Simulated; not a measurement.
# Timings for ClF3: PBE and r²SCAN

The system is a crystal of composition ClF3. A relaxation of cell and atoms at the r²SCAN level (4 atoms, 6×6×6 k mesh) needed 55 s, on 1 thread of an Arm Neoverse V2. Every run below took under a minute.

Starting cell: 4 atoms, space group Fm-3m, edges of 4.512 Å, angles of 60°, 16.24 Å³ per atom. Relaxations of cell and atoms, computed with an electronic-structure code. Further output: populations. Settings: a 6×6×6 k mesh; spin-polarised.
- PBE (plane waves to 420 eV with PAW): 29 s on 1 thread of an Intel Xeon at 2.7 GHz; relaxed volume 12.99 Å³/atom, no gap, net moment 4.00 μB
- r²SCAN (plane waves to 500 eV with PAW): 55 s on 1 thread of an Arm Neoverse V2; relaxed volume 12.01 Å³/atom, no gap, net moment 4.00 μB

No cost ratio is given, since the runs differ in hardware and settings.

The r²SCAN run was launched with `dft run input.yaml --threads 1 --pin off --max-ram 3072MiB --backend cpu --events-out ev --progress --plain --runs-dir out`.

Times are wall-clock times, each measured once on a shared host, where other jobs can slow it. The program was a development build of December 2026, and later builds may differ in speed. Some runs may not have reached the lowest state. Results belong to these settings; their convergence is not shown here.
